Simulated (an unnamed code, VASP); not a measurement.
# KGaCl4 at 2 levels of theory: results, times and hardware

The system is a periodic cell of composition KGaCl4. A run at the r²SCAN level (24 atoms, 5×3×3 k mesh) needed 8.7 min in VASP, on one NVIDIA H100 GPU and 4 MPI ranks on an AMD EPYC 7R13 (Zen 3).

Cell: 24 atoms, space group P2_1/c, edges of 7.223, 10.438 and 11.458 Å, angles of 90°, 125.7° and 90°, 29.23 Å³ per atom. Single points with forces, stress and field gradients, computed with VASP 6.6.1. Settings: no spin polarisation.

| Method | Basis | k mesh | Gap (eV) | Pressure (GPa) | Largest force (eV/Å) | Wall time | Hardware |
| --- | --- | --- | --- | --- | --- | --- | --- |
| PBE | PAW (Cl, Ga_d, K_sv), 400 eV | 3×2×2 | 4.37 | 0.8 | 0.024 | 61 s | 1 × NVIDIA H100 + 1 MPI rank, AMD EPYC 7R13 (Zen 3) |
| r²SCAN | PAW (Cl, Ga_d, K_sv), 440 eV | 5×3×3 | 4.99 | −0.6 | 0.251 | 8.7 min | 1 × NVIDIA H100 + 4 MPI ranks, AMD EPYC 7R13 (Zen 3) |

No ratio is drawn from the two times, since the runs differ in hardware and settings. The time of r²SCAN includes a first step with PBE, which took 4.2 min. A busy host probably lengthened the runs of PBE and r²SCAN.

Starting cell: 24 atoms, space group P2_1/c, edges of 7.223, 10.438 and 11.458 Å, angles of 90°, 125.7° and 90°, 29.23 Å³ per atom. Relaxation of cell and atoms, run with the unnamed code. Settings: plane waves to 500 eV with PAW (an earlier set); a 4×2×4 k mesh; no spin polarisation; r²SCAN on 6 threads of an AMD EPYC 7R43 (Zen 3). Result: relaxed volume 29.30 Å³/atom, gap 5.07 eV.

Each step of the r²SCAN (VASP) run was launched with `mpirun -np 4 vasp_std > vasp.out`.

Each time is the wall time of a single run on a host shared with other jobs, which makes it rough. Other jobs may have used the GPU too. The unnamed code was a development build of December 2026. Gaps are read on the k mesh, which can miss the band edges. Results belong to these settings; their convergence is not shown here.
